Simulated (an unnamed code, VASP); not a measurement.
# How long does r²SCAN take for SnGe2O3?

The system is a crystal of composition SnGe2O3. A relaxation of cell and atoms at the r²SCAN+rVV10 level (6 atoms, 6×6×4 k mesh) took 65 s in the unnamed code, on 2 threads of an Intel Xeon Platinum 8488C (Sapphire Rapids).

Starting cell: 6 atoms, space group P3m1, edges of 4.050, 4.050 and 6.477 Å, angles of 90°, 90° and 120°, 15.33 Å³ per atom. Relaxation of cell and atoms, run with the unnamed code. Settings: plane waves to 500 eV with PAW; a 6×6×4 k mesh; no spin polarisation. r²SCAN+rVV10 took 65 s on 2 threads of an Intel Xeon Platinum 8488C (Sapphire Rapids). Result: relaxed volume 15.43 Å³/atom, gap 1.62 eV.

The cell is the same as at the start above. Single point with forces and stress, computed with VASP 6.6.1. Settings: plane waves to 520 eV with PAW (Ge_d, O, Sn_d); a 9×9×4 k mesh; no spin polarisation; PBEsol. Result: gap 1.38 eV, pressure 0.1 GPa, largest force 0.050 eV/Å.

The r²SCAN+rVV10 run was launched with `dft run input.yaml --threads 2 --pin off --max-ram 2211MiB --backend cpu --events-out ev --progress --plain --runs-dir out`.

Each time is the wall time of a single run on a shared host, where other jobs can slow it. The unnamed code was a development build of December 2026, and later builds may differ in speed. Gaps are read on the k mesh, which can miss the band edges. The results hold for the settings shown, and need not be converged.
